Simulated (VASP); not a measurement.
# Pd (Fm-3m) in VASP: a series of runs, part 3 of 3

VASP 6.6.1. Earlier steps stand in the parts before.

## (5) Elastic constants, LDA

File INCAR:

```
PREC = Accurate
ENCUT = 600
EDIFF = 1E-8
ISMEAR = -1
SIGMA = 0.05
LREAL = F
LASPH = T
NELM = 80
ALGO = Fast
ISIF = 3
LWAVE = F
LCHARG = T
NBANDS = 11
IBRION = 6
NFREE = 2
POTIM = 0.015
NSW = 1
```

File KPOINTS:

```
Automatic mesh
0
Gamma
  9 9 9
```

File POSCAR:

```
Pd
1.0
    0.0000000000      1.9465000000      1.9465000000
    1.9465000000      0.0000000000      1.9465000000
    1.9465000000      1.9465000000      0.0000000000
Pd
1
Direct
    0.0000000000      0.0000000000      0.0000000000
```

Potentials or basis: VASP PAW LDA potentials, release 64 (Pd).

On the command line:

```
$ cat potpaw_LDA.64/Pd/POTCAR > POTCAR
$ mpirun -np 1 vasp_std > vasp.out
```

OUTCAR:

```text
PREC = Accurate
   ENCUT = 600
   EDIFF = 1E-8
   ISMEAR = -1
   LREAL = F
   LASPH = T
   NELM = 80
   ISIF = 3
   IBRION = 6
   NFREE = 2
   POTIM = 0.015
   NSW = 1

 ion  position               nearest neighbor table
   1  0.000  0.000  0.000-

  LATTYP: Found a face centered cubic cell.
 ALAT       =     3.8930000000

  Lattice vectors:

 A1 = (   0.0000000000,   1.9465000000,   1.9465000000)
 A2 = (   1.9465000000,   0.0000000000,   1.9465000000)
 A3 = (   1.9465000000,   1.9465000000,   0.0000000000)

Analysis of symmetry for initial positions (statically):
[... 33 lines left out ...]
                                     Primitive cell

  volume of cell :      14.7500

  direct lattice vectors                    reciprocal lattice vectors
     0.000000000  1.946500000  1.946500000    -0.256871307  0.256871307  0.256871307
     1.946500000  0.000000000  1.946500000     0.256871307 -0.256871307  0.256871307
     1.946500000  1.946500000  0.000000000     0.256871307  0.256871307 -0.256871307

  length of vectors
     2.752766699  2.752766699  2.752766699     0.444914156  0.444914156  0.444914156

  position of ions in fractional coordinates (direct lattice)
     0.000000000  0.000000000  0.000000000

  ion indices of the primitive-cell ions
   primitive index   ion index
                 1           1

----------------------------------------------------------------------------------------

[... 648 lines left out ...]
     10      31.0419      0.00000
     11      31.1732      0.00000

 [... further k-points ...]
[... 5 lines left out ...]
  --------------------------------------------------------------------------------------
  -------------------------------------------------------------------------------------
  Total       -0.7885326     -0.7885326     -0.7885326      0.0000000     -0.0000000     -0.0000000
  in kB      -85.6519020    -85.6519020    -85.6519020      0.0000000     -0.0000000     -0.0000000
  external PRESSURE =     -85.6519020 kB  Pullay stress =       0.0000000 kB
[... 16 lines left out ...]
  FREE ENERGIE OF THE ION-ELECTRON SYSTEM (eV)
  ---------------------------------------------------
  free  energy   TOTEN  =        -6.4952578769 eV

  energy  without entropy=       -6.4770001682  energy(sigma->0) =       -6.48612902

 INTERNAL STRAIN TENSORS FROM STRAINED CELLS
 ============================================

 INTERNAL STRAIN TENSOR FOR ION    1 for displacements in x,y,z  (eV/Angst):
          X           Y           Z          XY          YZ          ZX
  --------------------------------------------------------------------------------
  x    -0.00000    -0.00000    -0.00000     0.00000     0.00000    -0.00000
  y    -0.00000    -0.00000    -0.00000     0.00000     0.00000     0.00000
  z     0.00000     0.00000    -0.00000     0.00000    -0.00000     0.00000

 INTERNAL STRAIN TENSORS FROM DISPLACED ATOMS
 ============================================

 INTERNAL STRAIN TENSOR FOR ION    1 for displacements in x,y,z  (eV/Angst):
          X           Y           Z          XY          YZ          ZX
  --------------------------------------------------------------------------------
  x     0.00000     0.00000     0.00000     0.00000     0.00000     0.00000
  y     0.00000     0.00000     0.00000     0.00000     0.00000     0.00000
  z     0.00000     0.00000     0.00000     0.00000     0.00000     0.00000

 Eigenvectors and eigenvalues of the dynamical matrix
 ----------------------------------------------------

   1 f  =    0.000000 THz     0.000000 2PiTHz    0.000000 cm-1     0.000000 meV
             X         Y         Z           dx          dy          dz
      0.000000  0.000000  0.000000     0.000000    1.000000    0.000000

   2 f  =    0.000000 THz     0.000000 2PiTHz    0.000000 cm-1     0.000000 meV
             X         Y         Z           dx          dy          dz
      0.000000  0.000000  0.000000     1.000000    0.000000    0.000000

   3 f  =    0.000000 THz     0.000000 2PiTHz    0.000000 cm-1     0.000000 meV
             X         Y         Z           dx          dy          dz
      0.000000  0.000000  0.000000     0.000000    0.000000    1.000000

--------------------------------------------------------------------------------------------------------

 ELASTIC MODULI CONTR FROM IONIC RELAXATION (kBar)
 Direction    XX          YY          ZZ          XY          YZ          ZX
 --------------------------------------------------------------------------------
 XX           0.0000      0.0000      0.0000      0.0000      0.0000      0.0000
 YY           0.0000      0.0000      0.0000      0.0000      0.0000      0.0000
 ZZ           0.0000      0.0000      0.0000      0.0000      0.0000      0.0000
 XY           0.0000      0.0000      0.0000      0.0000      0.0000      0.0000
 YZ           0.0000      0.0000      0.0000      0.0000      0.0000      0.0000
 ZX           0.0000      0.0000      0.0000      0.0000      0.0000      0.0000
 --------------------------------------------------------------------------------

 TOTAL ELASTIC MODULI (kBar)
 Direction    XX          YY          ZZ          XY          YZ          ZX
 --------------------------------------------------------------------------------
 XX        2449.5124   1629.1223   1629.1223      0.0000      0.0000     -0.0000
 YY        1629.1223   2449.5124   1629.1223     -0.0000      0.0000      0.0000
 ZZ        1629.1223   1629.1223   2449.5124     -0.0000      0.0000      0.0000
 XY           0.0000     -0.0000     -0.0000    662.6740     -0.0000     -0.0000
 YZ           0.0000      0.0000      0.0000     -0.0000    662.6740     -0.0000
 ZX          -0.0000      0.0000      0.0000     -0.0000     -0.0000    662.6740
 --------------------------------------------------------------------------------
```

Run time: 4.6 min. Hardware: 1 thread of Intel Xeon Platinum 8259CL at 2.50GHz (Skylake/Cascade Lake), shared host; peak memory 0.2 GiB.

Results:

```
Elastic constants C11, C12, C44 : 236, 154, 66 GPa
Voigt bulk modulus              : 182 GPa
```

Elastic tensor in Voigt notation (GPa, in the Cartesian axes of the cell as first typed):
```
236 154 154   0   0   0
154 236 154   0   0   0
154 154 236   0   0   0
  0   0   0  66   0   0
  0   0   0   0  66   0
  0   0   0   0   0  66
```

Clamped-ion elastic tensor (GPa):
```
236 154 154   0   0   0
154 236 154   0   0   0
154 154 236   0   0   0
  0   0   0  66   0   0
  0   0   0   0  66   0
  0   0   0   0   0  66
```

Pressure term: the cell is under a tension of 8.6 GPa (a pressure of −8.6 GPa), the mean of the first three numbers on OUTCAR's first "in kB" line. That line isn't among those quoted here. VASP's IBRION = 6 tables leave the pressure out of the nine constants of the upper-left block (C11, C12, …, C33). This is a convention, and it matters only for a stressed cell: the moduli and the test of stability need the slopes of stress against strain, which include it. So 8.6 GPa was taken from those nine, and the others, such as C44, are unchanged. That makes C11 236 GPa in place of 245, and the Voigt bulk modulus 182 GPa in place of 190. The table in the OUTCAR excerpt is as VASP printed it.

Caveat: the cell is under stress, which shifts elastic constants.

## (6) The runs side by side

```csv
task,level,potentials or basis,spin,k mesh,cutoff (eV),smearing,dipole correction,k mesh for the DOS,occupations for the DOS,tolerance level,purpose,V0 of scaled cells (Å³/atom),B0 (GPa)
single point,BLYP,"VASP PAW PBE potentials, release 64 (Pd)","non-collinear, typed start, SOC",12 × 12 × 12,520,fermi-dirac 0.05 eV,no,18 × 18 × 18,tetrahedron,-,-,-,-
equation of state,LDA,"VASP PAW LDA potentials, release 64 (Pd)",off,16 × 16 × 16,320,fermi-dirac 0.03 eV,-,-,-,screening,equation of state,14.18,225
equation of state,LDA,"VASP PAW LDA potentials, release 64 (Pd)",off,19 × 19 × 19,650,fermi-dirac 0.02 eV,-,-,-,screening,equation of state,14.17,226
elastic constants,LDA,"VASP PAW LDA potentials, release 64 (Pd)",off,9 × 9 × 9,600,fermi-dirac 0.05 eV,no,-,-,-,-,-,-
```

Alike in all rows: cell as given.

Caveats: the PAW data sets were made with another functional, which shifts forces and pressure a little (at least some runs); the cell is under stress, which shifts elastic constants (at least some runs).

Absolute energies hang on the potentials; compare differences alone.
